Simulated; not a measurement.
# Timings for C7H3NO: r²SCAN, CCSD(T) and more

C7H3NO (SMILES C#Cc1coc(C#N)c1) has 12 atoms, and is taken here as neutral and with spin multiplicity 1. A run at the CCSD(T)/def2-SVP level (141 basis functions) finished in 32 s, on 4 threads of an Arm Neoverse V1. Every run below took under a minute.

Neighbour distances: C–O 1.34 to 1.37 Å, C–N 1.16 Å, C–C 1.21 to 1.44 Å, C–H 1.07 to 1.09 Å. Single points, run with an electronic-structure code. Each run used 4 threads of an Arm Neoverse V1.

| Method | Basis | Energy (hartree) | Correlation energy (hartree) | Wall time | Notes |
| --- | --- | --- | --- | --- | --- |
| MP2 | def2-TZVPP (321 functions) | −397.65240 | −1.48047 | 9.9 s | 9 frozen orbitals |
| CCSD(T) | def2-SVP (141 functions) | −397.02183 | −1.30086 | 32 s | 9 frozen orbitals |

No ratio is drawn from the two times, since the runs differ in settings.

Another geometry was used too. Neighbour distances: C–O 1.33 to 1.35 Å, C–N 1.15 Å, C–C 1.20 to 1.42 Å, C–H 1.05 to 1.07 Å. Single point, computed with an electronic-structure code. Settings: def2-SVP (141 functions); no search from other starts. r²SCAN-D4 took 1.8 s on 4 threads of an Arm Neoverse V1. Result: energy −397.88846 hartree.

The CCSD(T)/def2-SVP run was launched with `dft run input.yaml --threads 4 --pin off --max-ram 7830MiB --events-out events.jsonl --progress --plain --runs-dir runs`.

Times are wall-clock times, each measured once on a shared host, where other jobs can slow it. The times of the program are those of a development build of December 2026. Unless noted, its times include a search for a lower state from other starts. Results belong to these settings; their convergence is not shown here.
